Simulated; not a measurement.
# The cost of calculations on Si3H8SO

Si3H8SO (SMILES O[SiH2][SiH]([SiH3])S) has 13 atoms, and is taken here as neutral and with spin multiplicity 1. A run at the CCSD(T)/def2-TZVPP level (311 basis functions) needed 16 min, on 4 threads of an Arm Neoverse V1.

Neighbour distances include: Si–S 2.15 Å, Si–Si 2.34 Å, Si–O 1.66 Å, S–H 1.35 Å. Single points, run with an electronic-structure code. Each run used 4 threads of an Arm Neoverse V1.

| Method | Basis | Energy (hartree) | Correlation energy (hartree) | HOMO–LUMO gap (eV) | Dipole (D) | Wall time | Notes |
| --- | --- | --- | --- | --- | --- | --- | --- |
| PBE-D4 | def2-TZVPP (311 functions) | −1346.14828 | – | 4.26 | 2.08 | 4.1 s | also forces |
| r²SCAN-D4 | def2-TZVPP (311 functions) | −1346.70751 | – | 4.79 | 2.17 | 8.0 s | also forces |
| PBE0-D4 | def2-TZVPP (311 functions) | −1346.27189 | – | 6.25 | – | 6.0 s |  |
| ωB97M-V | def2-TZVPP (311 functions) | −1346.72073 | – | 10.09 | 2.18 | 21 s | also forces |
| ωB97X-V | def2-TZVPP (311 functions) | −1346.62812 | – | 10.56 | – | 15 s |  |
| B2PLYP | def2-TZVPP (311 functions) | −1346.30279 | – | – | – | 9.0 s | 21 frozen orbitals |
| MP2 | def2-QZVPP (577 functions) | −1344.90140 | −0.85810 | – | – | 41 s | 21 frozen orbitals |
| CCSD(T) | def2-TZVPP (311 functions) | −1344.90369 | −0.90221 | – | – | 16 min | 21 frozen orbitals |

With matching settings and hardware, r²SCAN-D4/def2-TZVPP took about 2.0 times as long as PBE-D4/def2-TZVPP, and ωB97M-V/def2-TZVPP about 5.1 times. No ratio to PBE-D4/def2-TZVPP is drawn for the other higher levels, since the runs differ in settings.

The CCSD(T)/def2-TZVPP run was launched with `dft run in.yaml --threads 4 --pin off --events-out ev --progress --plain --max-ram 10444MiB`.

Times are wall-clock times, each measured once on a host shared with other jobs, which makes it rough. The program was a development build of December 2026, and later builds may differ in speed. Unless noted, its times include a search for a lower state from other starts. The results hold for the settings shown, and need not be converged.
